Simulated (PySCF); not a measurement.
# How long does B3LYP take for BSiPH6O?

BSiPH6O (SMILES BP[SiH2]O) has 10 atoms, and is taken here as neutral and with spin multiplicity 1. An NMR calculation at the B3LYP/pcSseg-2 level (242 basis functions) needed 21 s in PySCF, on 1 thread of an Arm Neoverse V1. Every run below took under a minute.

Neighbour distances include: Si–P 2.24 Å, Si–O 1.66 Å, B–P 1.85 Å, P–H 1.42 Å. NMR calculations, computed with PySCF 2.14.0 (with in-house routines). Settings: pcSseg-2 (242 functions); density fitting.

| Method | Mean H shielding (ppm) | HOMO–LUMO gap (eV) | Wall time | Hardware |
| --- | --- | --- | --- | --- |
| LDA | 24.96 | 3.72 | 25 s | 1 thread, Arm Neoverse V1 |
| PBE | 25.65 | 3.81 | 30 s | 1 thread, Arm Neoverse V1 |
| B3LYP | 26.08 | 5.28 | 21 s | 1 thread, Arm Neoverse V1 |
| PBE0 | 25.81 | 5.69 | 27 s | 1 thread, Intel Xeon Platinum 8259CL (Cascade Lake) |

At the same numerical settings on the same kind of machine, B3LYP took about 0.72 times as long as PBE. A ratio under one can come from fewer iterations or a quieter host. No ratio to PBE is drawn for PBE0, since the runs differ in hardware.

Each time is the wall time of a single run on a shared host, where other jobs can slow it. The results hold for the settings shown, and need not be converged.
